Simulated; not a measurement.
# Timings for RbAg4: PBE and r²SCAN

The system is a crystal of composition RbAg4. A run at the r²SCAN level (5 atoms, 6×6×6 k mesh) needed 30 s, on 1 thread of an Intel Xeon Platinum 8259CL (Cascade Lake). Every run below took under a minute.

Cell: 5 atoms, space group P6/mmm, edges of 5.618, 5.618 and 6.488 Å, angles of 90°, 90° and 120°, 35.46 Å³ per atom. Single points with forces and stress, computed with an electronic-structure code. Settings: no spin polarisation.

| Method | Basis | k mesh | Gap (eV) | Pressure (GPa) | Wall time | Hardware |
| --- | --- | --- | --- | --- | --- | --- |
| PBE | PAW, 420 eV | 6×6×4 | none | 0.0 | 3.1 s | 4 threads, Intel Xeon Platinum 8259CL (Cascade Lake) |
| r²SCAN | PAW, 500 eV | 6×6×6 | none | −1.3 | 30 s | 1 thread, Intel Xeon Platinum 8259CL (Cascade Lake) |

No ratio is drawn from the two times, since the runs differ in hardware and settings.

The r²SCAN run was launched with `dft run input.yaml --threads 1 --pin off --max-ram 2560MiB --backend cpu --events-out ev --progress --plain --runs-dir out`.

Each time is the wall time of a single run on a shared host, where other jobs can slow it. The program was a development build of December 2026, and later builds may differ in speed. Results belong to these settings; their convergence is not shown here.
